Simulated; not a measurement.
WNH3O3: results and run times by method

WNH3O3 (SMILES [NH2][W](=[O])(=[O])[OH]) has 8 atoms, and is taken here as neutral and with spin multiplicity 1. A run at the CCSD(T)/def2-TZVPP level (222 basis functions) took 3.4 min, on 4 threads of an Arm Neoverse V2.

Neighbour distances: W–O 1.71 to 1.89 Å, W–N 1.94 Å, O–H 0.96 Å, N–H 1.01 Å. Single points, computed with an electronic-structure code. Settings: core potential. Each one ran with 4 threads of an Arm Neoverse V2.

Method     Basis                       Energy (hartree)  Correlation energy (hartree)  HOMO–LUMO gap (eV)  Dipole (D)  Wall time  Notes
LDA        def2-TZVPP (222 functions)  −347.52018        –                             4.89                –           1.2 s
revPBE-D4  def2-TZVPP (222 functions)  −349.67635        –                             4.90                –           1.9 s
B97M-V     def2-TZVPP (222 functions)  −349.58159        –                             5.50                –           7.5 s
r²SCAN-D4  def2-TZVPP (222 functions)  −349.57198        –                             5.36                3.98        4.4 s      also forces
HSE06-D4   def2-TZVPP (222 functions)  −349.33171        –                             6.43                –           2.7 s
PBE0-D4    def2-TZVPP (222 functions)  −349.34481        –                             7.22                –           2.2 s
ωB97X-V    def2-TZVPP (222 functions)  −349.51689        –                             11.88               –           7.0 s
B2PLYP     def2-TZVPP (222 functions)  −349.37024        –                             –                   –           4.7 s      4 frozen orbitals
MP2        def2-QZVPP (399 functions)  −349.04970        −1.58181                      –                   –           13 s       4 frozen orbitals
RPA@PBE    def2-TZVPP (222 functions)  −349.43732        −2.07202                      –                   –           4.5 s      4 frozen orbitals
CCSD(T)    def2-TZVPP (222 functions)  −348.91831        −1.46443                      –                   –           3.4 min    4 frozen orbitals

On like hardware and at like settings, B2PLYP/def2-TZVPP took about 3.9 times as long as LDA/def2-TZVPP, RPA@PBE/def2-TZVPP about 3.8 times and CCSD(T)/def2-TZVPP about 170 times. No ratio to LDA/def2-TZVPP is drawn for r²SCAN-D4/def2-TZVPP or MP2/def2-QZVPP, since the runs differ in settings.

The CCSD(T)/def2-TZVPP run was launched with:
    dft run in.yaml --threads 4 --pin off --events-out ev --progress --plain --max-ram 10444MiB

Times are wall-clock times, each measured once on a host shared with other jobs, which makes it rough. The program was a development build of December 2026, and later builds may differ in speed. Unless noted, its times include a search for a lower state from other starts. The results hold for the settings shown, and need not be converged.
